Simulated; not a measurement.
Timings for Al2Sb2: PBE, CCSD(T) and more

Al2Sb2 has 4 atoms, and is taken here as neutral and with spin multiplicity 1. A run at the CCSD(T)/def2-TZVPP level (184 basis functions) needed 57 s, on 4 threads of an Arm Neoverse V1, building on an earlier run. Every run below took under a minute.

Neighbour distances: Sb–Sb 2.67 Å, Al–Sb 2.86 Å. Single points, run with an electronic-structure code. Settings: no search from other starts. Each one ran with 4 threads of an Arm Neoverse V1.

Method     Basis                       Energy (hartree)  Correlation energy (hartree)  HOMO–LUMO gap (eV)  Wall time  Notes
LDA        def2-TZVP (174 functions)   −962.63106        –                             0.51                0.95 s     core potential; started from an earlier run
PBE-D4     def2-TZVP (174 functions)   −965.17159        –                             0.58                1.6 s      core potential; started from an earlier run
r²SCAN-D4  def2-TZVP (174 functions)   −965.55740        –                             0.64                4.0 s      core potential; started from an earlier run
HF         STO-3G (72 functions)       −12980.75572      –                             7.07                0.55 s
BHLYP-D4   def2-TZVP (174 functions)   −965.30513        –                             3.29                2.6 s      core potential; started from an earlier run
PBE0-D4    def2-TZVP (174 functions)   −965.22471        –                             1.92                3.7 s      core potential; started from an earlier run; also forces
MP2        def2-TZVP (174 functions)   −963.21963        −0.81920                      –                   2.6 s      18 frozen orbitals; core potential; started from an earlier run
RPA@PBE    def2-TZVP (174 functions)   −963.49302        −1.14257                      –                   4.4 s      18 frozen orbitals; core potential; started from an earlier run
CCSD(T)    def2-TZVPP (184 functions)  −963.23752        −0.83687                      –                   57 s       18 frozen orbitals; core potential; started from an earlier run

No ratio to PBE-D4/def2-TZVP is drawn for the higher levels, because of different settings or a start from an earlier run.

The CCSD(T)/def2-TZVPP run was launched with:
    dft run in.yaml --threads 4 --pin off --events-out ev --progress --plain --max-ram 4787MiB

Each time is the wall time of a single run on a host shared with other jobs, which makes it rough. The program was a development build of December 2026, and later builds may differ in speed. Results belong to these settings; their convergence is not shown here.
